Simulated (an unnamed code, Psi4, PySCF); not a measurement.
# How long does CCSD(T) take for CH5InSe?

CH5InSe (SMILES C[Se][InH2]) has 8 atoms, and is taken here as neutral and with spin multiplicity 1. A run at the CCSD(T)/def2-TZVPP level (199 basis functions) finished in 4.0 min in the unnamed code, on 4 threads of an AMD EPYC.

Neighbour distances: In–Se 2.49 Å, C–Se 1.96 Å, In–H 1.71 to 1.72 Å, C–H 1.09 Å. Single points, computed with the unnamed code. Settings: core potential. Each one ran with 4 threads of an AMD EPYC.

| Method | Basis | Energy (hartree) | Correlation energy (hartree) | HOMO–LUMO gap (eV) | Dipole (D) | Wall time | Notes |
| --- | --- | --- | --- | --- | --- | --- | --- |
| BLYP-D4 | def2-TZVPP (199 functions) | −2632.80214 | – | 3.22 | – | 11 s |  |
| revPBE-D4 | def2-TZVPP (199 functions) | −2632.68376 | – | 3.36 | – | 9.1 s |  |
| B97M-V | def2-TZVPP (199 functions) | −2632.39663 | – | 3.60 | – | 33 s |  |
| r²SCAN-D4 | def2-TZVPP (199 functions) | −2632.86310 | – | 3.77 | 1.40 | 18 s | also forces |
| HSE06-D4 | def2-TZVPP (199 functions) | −2632.49597 | – | 4.27 | – | 16 s |  |
| PBE0-D4 | def2-TZVPP (199 functions) | −2632.49746 | – | 5.01 | – | 14 s |  |
| r²SCAN0-D4 | def2-TZVPP (199 functions) | −2632.81918 | – | 5.31 | – | 20 s |  |
| B2PLYP | def2-TZVPP (199 functions) | −2632.19161 | – | – | – | 26 s | 14 frozen orbitals |
| MP2 | def2-QZVPP (378 functions) | −2631.16041 | −1.24896 | – | – | 56 s | 14 frozen orbitals |
| RPA@PBE | def2-TZVPP (199 functions) | −2630.96804 | −1.15967 | – | – | 20 s | 14 frozen orbitals |
| CCSD(T) | def2-TZVPP (199 functions) | −2630.65528 | −0.79446 | – | – | 4.0 min | 14 frozen orbitals |

No ratio to BLYP-D4/def2-TZVPP is drawn for the higher levels, because of different settings or possibly different loads on the hosts.

Neighbour distances: In–Se 2.49 Å, C–Se 1.96 Å, In–H 1.71 to 1.72 Å, C–H 1.09 Å. Single points, computed with PySCF 2.14.0. Settings: def2-TZVPP (199 functions); core potential. Hardware for each run: 1 thread of an Arm Neoverse V2.

| Method | Energy (hartree) | Correlation energy (hartree) | HOMO–LUMO gap (eV) | Dipole (D) | Notes |
| --- | --- | --- | --- | --- | --- |
| PBE-D4 | −2632.41170 | – | 3.31 | 1.27 |  |
| r²SCAN-D4 | −2632.86309 | – | 3.77 | 1.40 |  |
| PBE0-D4 | −2632.49749 | – | 5.01 | 1.40 |  |
| B2PLYP | −2632.19161 | – | – | – | 14 frozen orbitals |
| MP2 | −2630.60670 | −0.74588 | – | – | 14 frozen orbitals |

No ratio to PBE-D4 is drawn for the higher levels, since the runs differ in settings.

Neighbour distances: In–Se 2.49 Å, C–Se 1.96 Å, In–H 1.71 to 1.72 Å, C–H 1.09 Å. Single points, computed with Psi4 1.11. Settings: density fitting; core potential. Each one ran with 2 threads of an AMD EPYC 9R45 (Zen 5).

| Method | Basis | Energy (hartree) | Correlation energy (hartree) | HOMO–LUMO gap (eV) | Dipole (D) | Notes |
| --- | --- | --- | --- | --- | --- | --- |
| PBE-D4 | def2-TZVPP (199 functions) | −2632.41181 | – | 3.31 | 1.27 |  |
| r²SCAN-D4 | def2-TZVPP (199 functions) | −2632.86295 | – | 3.77 | 1.41 |  |
| B3LYP-D4 | def2-TZVPP (199 functions) | −2632.94835 | – | 4.55 | 1.33 |  |
| MP2 | def2-QZVPP (378 functions) | −2631.16005 | −1.24867 | – | – | 14 frozen orbitals; density fitting for correlation |
| CCSD(T) | def2-TZVPP (199 functions) | −2630.65560 | −0.79484 | – | – | 14 frozen orbitals; density fitting for correlation |

No ratio to PBE-D4/def2-TZVPP is drawn for the higher levels, since the runs differ in settings.

The CCSD(T)/def2-TZVPP (unnamed code) run was launched with `dft run in.yaml --threads 4 --pin off --events-out ev --progress --plain --max-ram 10444MiB`.

Times are wall-clock times, each measured once on a shared host, where other jobs can slow it. The unnamed code was a development build of December 2026, and later builds may differ in speed. Unless noted, its times include a search for a lower state from other starts. The results hold for the settings shown, and need not be converged.
